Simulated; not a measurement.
AlH2OF3: results and run times by method

AlH2OF3 has 7 atoms, and is taken here as neutral and with spin multiplicity 1. A geometry optimisation at the PBE0-D4/def2-SVP level (84 basis functions) needed 15 s, on 2 threads of an AMD EPYC 9R45 (Zen 5). Every run below took under a minute.

Neighbour distances at the start: Al–F 1.65 Å, Al–O 1.75 Å, F–H 0.93 Å, O–H 0.96 Å. No bond of normal length joins AlHOF2 and HF, which come within 2.20 Å. Geometry optimisation, computed with an electronic-structure code. Settings: def2-SVP (84 functions). PBE0-D4 took 15 s on 2 threads of an AMD EPYC 9R45 (Zen 5). Result: energy −617.79917 hartree, dipole 5.25 D.

Neighbour distances at the start: Al–F 1.62 to 1.63 Å, Al–O 1.74 Å, F–H 0.92 Å, O–H 0.95 Å. No bond of normal length joins AlHOF2 and HF, which come within 2.21 Å. Geometry optimisation, computed with an electronic-structure code. Settings: 6-31G* (83 functions). HF took 22 s on 1 thread of an Arm Neoverse V2. Result: energy −616.46969 hartree, dipole 3.68 D.

The PBE0-D4/def2-SVP run was launched with:
    dft run input.yaml --threads 2 --pin off --max-ram 3072MiB --backend cpu --events-out ev --progress --plain --runs-dir out

Each time is the wall time of a single run on a shared host, where other jobs can slow it. The times of the program are those of a development build of December 2026. Unless noted, its times include a search for a lower state from other starts. The results hold for the settings shown, and need not be converged.
